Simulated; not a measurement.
What r²SCAN and PBE0 cost for C6H4FNO

C6H4FNO (SMILES Fc1cc2occc2[nH]1) has 13 atoms, and is taken here as neutral and with spin multiplicity 3, which need not be its ground state. A run at the PBE0/def2-SVPD level (218 basis functions) needed 14 s, on 4 threads of an Arm Neoverse V2. Every run below took under a minute.

Neighbour distances include: C–F 1.33 Å, C–O 1.35 to 1.37 Å, C–N 1.38 Å, C–C 1.37 to 1.43 Å. Single point, run with an electronic-structure code. Settings: def2-SVPD (218 functions); unrestricted. PBE0 took 14 s on 4 threads of an Arm Neoverse V2. Result: energy −459.87022 hartree.

Another geometry was used too. Neighbour distances include: C–F 1.34 Å, C–O 1.34 to 1.36 Å, C–N 1.37 Å, C–C 1.37 to 1.41 Å. Single point, run with an electronic-structure code. Settings: def2-SVP (146 functions); unrestricted; no search from other starts. r²SCAN-D4 took 4.8 s on 4 threads of an Arm Neoverse V2. Result: energy −460.10478 hartree.

The PBE0/def2-SVPD run was launched with:
    dft run input.yaml --threads 4 --pin off --max-ram 7830MiB --events-out events.jsonl --progress --plain --runs-dir runs

Times are wall-clock times, each measured once on a shared host, where other jobs can slow it. The program was a development build of December 2026, and later builds may differ in speed. Unless noted, its times include a search for a lower state from other starts. Results belong to these settings; their convergence is not shown here.
